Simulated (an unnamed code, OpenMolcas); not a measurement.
C3H8: results and run times by method

C3H8 has 11 atoms, and is taken here with a charge of −1 and with spin multiplicity 2. A run at the PBE0/def2-TZVPD level (183 basis functions) took 36 s in the unnamed code, on 1 thread of an AMD EPYC 7571.

Neighbour distances: C–C 1.52 Å, C–H 1.09 to 1.10 Å. Single point, computed with OpenMolcas 26.06. Settings: cc-pVTZ (202 functions); unrestricted; RICD fitting; TPSS0. Result: energy −119.07477 hartree.

The highest filled level lies above zero in at least one run, where the extra charge is then held only by the finite basis.

Another geometry was used too. Neighbour distances: C–C 1.52 Å, C–H 1.10 Å. Single point, run with the unnamed code. Settings: def2-TZVPD (183 functions); unrestricted; no search from other starts. PBE0 took 36 s on 1 thread of an AMD EPYC 7571. Result: energy −118.97351 hartree.

The PBE0/def2-TZVPD run was launched with:
    dft run input.yaml --threads 1 --pin off --max-ram 2610MiB --events-out events.jsonl --progress --plain --runs-dir runs

Times are wall-clock times, each measured once on a shared host, where other jobs can slow it. The times of the unnamed code are those of a development build of December 2026. The results hold for the settings shown, and need not be converged.
